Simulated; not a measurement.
# Dy2Al3Si2: results and run times by method

The system is a crystal of composition Dy2Al3Si2. A run at the r²SCAN level (7 atoms, 5×5×3 k mesh) finished in 10 min, on 1 thread of an Arm Neoverse V1, building on an earlier run.

Cell: 7 atoms, space group C2/m, edges of 5.469, 5.469 and 6.602 Å, angles of 79.8°, 79.8° and 43.3°, 19.01 Å³ per atom. Single point with forces, stress, DOS, Bader charges, populations and fields on a grid, computed with an electronic-structure code. Settings: plane waves to 500 eV with PAW; a 5×5×3 k mesh; spin-polarised; started from an earlier run. r²SCAN took 10 min on 1 thread of an Arm Neoverse V1. Result: no gap, pressure −0.4 GPa, net moment 9.89 μB.

Another cell: 7 atoms, space group C2/m, edges of 5.434, 5.434 and 6.559 Å, angles of 79.8°, 79.8° and 43.3°, 18.65 Å³ per atom. Single point with forces and stress, computed with an electronic-structure code. Settings: plane waves to 420 eV with PAW; a 5×5×3 k mesh; spin-polarised. PBE took 2.4 min on 1 thread of an Intel Xeon Platinum 8375C (Ice Lake). Result: no gap, pressure 2.8 GPa.

The r²SCAN run was launched with `dft run input.yaml --threads 1 --pin off --max-ram 2560MiB --backend cpu --events-out ev --progress --plain --runs-dir out`.

Each time is the wall time of a single run on a host shared with other jobs, which makes it rough. The times of the program are those of a development build of December 2026. With spin, its times can include a search for a lower state. Some runs may not have reached the lowest state. The results hold for the settings shown, and need not be converged.
